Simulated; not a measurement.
# How long does CCSD(T) take for CH5ClSiSn?

CH5ClSiSn (SMILES Cl[SiH]1[CH2][SnH2]1) has 9 atoms, and is taken here as neutral and with spin multiplicity 1. A run at the CCSD(T)/def2-TZVPP level (235 basis functions) finished in 68 s, on 4 threads of an Intel Xeon Platinum 8488C (Sapphire Rapids).

Neighbour distances include: Sn–Si 2.47 Å, Sn–C 2.24 Å, Si–Cl 2.05 Å, Si–C 1.85 Å. Single points, run with an electronic-structure code. Settings: core potential. Hardware for each run: 4 threads of an Intel Xeon Platinum 8488C (Sapphire Rapids).

| Method | Basis | Energy (hartree) | Correlation energy (hartree) | HOMO–LUMO gap (eV) | Dipole (D) | Wall time | Notes |
| --- | --- | --- | --- | --- | --- | --- | --- |
| LDA | def2-TZVPP (235 functions) | −1001.77176 | – | 3.58 | – | 0.90 s |  |
| BLYP-D4 | def2-TZVPP (235 functions) | −1005.07170 | – | 3.56 | – | 1.4 s |  |
| B97M-V | def2-TZVPP (235 functions) | −1004.95906 | – | 3.99 | – | 4.5 s |  |
| r²SCAN-D4 | def2-TZVPP (235 functions) | −1005.14765 | – | 4.03 | 1.15 | 2.9 s | also forces |
| HSE06-D4 | def2-TZVPP (235 functions) | −1004.81668 | – | 4.59 | – | 2.4 s |  |
| PBE0-D4 | def2-TZVPP (235 functions) | −1004.83567 | – | 5.34 | – | 2.2 s |  |
| ωB97X-V | def2-TZVPP (235 functions) | −1004.99941 | – | 9.34 | – | 5.5 s |  |
| PBE-QIDH | def2-TZVPP (235 functions) | −1004.45678 | – | – | – | 4.0 s | 15 frozen orbitals |
| MP2 | def2-QZVPP (429 functions) | −1003.68214 | −1.06671 | – | – | 13 s | 15 frozen orbitals |
| RPA@PBE | def2-TZVPP (235 functions) | −1003.83590 | −1.30461 | – | – | 3.7 s | 15 frozen orbitals |
| CCSD(T) | def2-TZVPP (235 functions) | −1003.47658 | −0.88624 | – | – | 68 s | 15 frozen orbitals |

With matching settings and hardware, PBE-QIDH/def2-TZVPP took about 2.8 times as long as BLYP-D4/def2-TZVPP, RPA@PBE/def2-TZVPP about 2.6 times and CCSD(T)/def2-TZVPP about 49 times. No ratio to BLYP-D4/def2-TZVPP is drawn for r²SCAN-D4/def2-TZVPP or MP2/def2-QZVPP, since the runs differ in settings.

The CCSD(T)/def2-TZVPP run was launched with `dft run in.yaml --threads 4 --pin off --events-out ev --progress --plain --max-ram 10444MiB`.

Each time is the wall time of a single run on a shared host, where other jobs can slow it. The times of the program are those of a development build of December 2026. Unless noted, its times include a search for a lower state from other starts. Results belong to these settings; their convergence is not shown here.
